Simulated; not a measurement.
# C4H6BBrF2 at 3 levels of theory: results, times and hardware

C4H6BBrF2 (SMILES CCC(=CBr)B(F)F) has 14 atoms, and is taken here as neutral and with spin multiplicity 1. A run at the CCSD(T)/def2-SVP level (160 basis functions) finished in 4.2 min, on 2 threads of an Arm Neoverse N1. Every run below took under five minutes.

Neighbour distances include: C–Br 1.88 Å, B–F 1.32 Å, C–C 1.34 to 1.53 Å, B–C 1.55 Å. Single points, run with an electronic-structure code. Each one ran with 2 threads of an Arm Neoverse N1.

| Method | Basis | Energy (hartree) | Correlation energy (hartree) | Wall time | Notes |
| --- | --- | --- | --- | --- | --- |
| MP2 | def2-TZVPP (349 functions) | −2952.75274 | −1.52983 | 47 s | 16 frozen orbitals |
| CCSD(T) | def2-SVP (160 functions) | −2951.76762 | −1.30838 | 4.2 min | 16 frozen orbitals |

No ratio is drawn from the two times, since the runs differ in settings.

Another geometry was used too. Neighbour distances include: C–Br 1.88 Å, B–F 1.32 Å, C–C 1.34 to 1.53 Å, B–C 1.56 Å. Single point, run with an electronic-structure code. Settings: def2-SVP (160 functions); no search from other starts. r²SCAN-D4 took 7.8 s on 2 threads of an Arm Neoverse N1. Result: energy −2954.04885 hartree, HOMO–LUMO gap 4.46 eV.

The CCSD(T)/def2-SVP run was launched with `dft run input.yaml --threads 2 --pin off --max-ram 5220MiB --events-out events.jsonl --progress --plain --runs-dir runs`.

Times are wall-clock times, each measured once on a shared host, where other jobs can slow it. The program was a development build of December 2026, and later builds may differ in speed. Unless noted, its times include a search for a lower state from other starts. The results hold for the settings shown, and need not be converged.
